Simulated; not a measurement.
# Timings for SnSiH2F2: HF and r²SCAN

SnSiH2F2 (SMILES F[SiH2][Sn][F]) has 6 atoms, and is taken here as neutral and with spin multiplicity 3, which need not be its ground state. A run at the r²SCAN-D4/def2-SVP level (82 basis functions) needed 2.3 s, on 2 threads of an Intel Xeon Platinum 8375C (Ice Lake). Every run below took under ten seconds.

Neighbour distances: Sn–Si 2.64 Å, Sn–F 2.06 Å, Si–F 1.63 Å, Si–H 1.46 Å. Single points, run with an electronic-structure code. Settings: unrestricted. Each run used 2 threads of an Intel Xeon Platinum 8375C (Ice Lake).

| Method | Basis | Energy (hartree) | Wall time | Notes |
| --- | --- | --- | --- | --- |
| r²SCAN-D4 | def2-SVP (82 functions) | −704.41305 | 2.3 s | no search from other starts; core potential |
| HF | STO-3G (48 functions) | −6446.07901 | 2.1 s |  |

No ratio is drawn from the two times, since the runs differ in settings.

The r²SCAN-D4/def2-SVP run was launched with `dft run input.yaml --threads 2 --pin off --max-ram 4350MiB --events-out events.jsonl --progress --plain --runs-dir runs`.

Each time is the wall time of a single run on a host shared with other jobs, which makes it rough. The times of the program are those of a development build of December 2026. Unless noted, its times include a search for a lower state from other starts. Results belong to these settings; their convergence is not shown here.
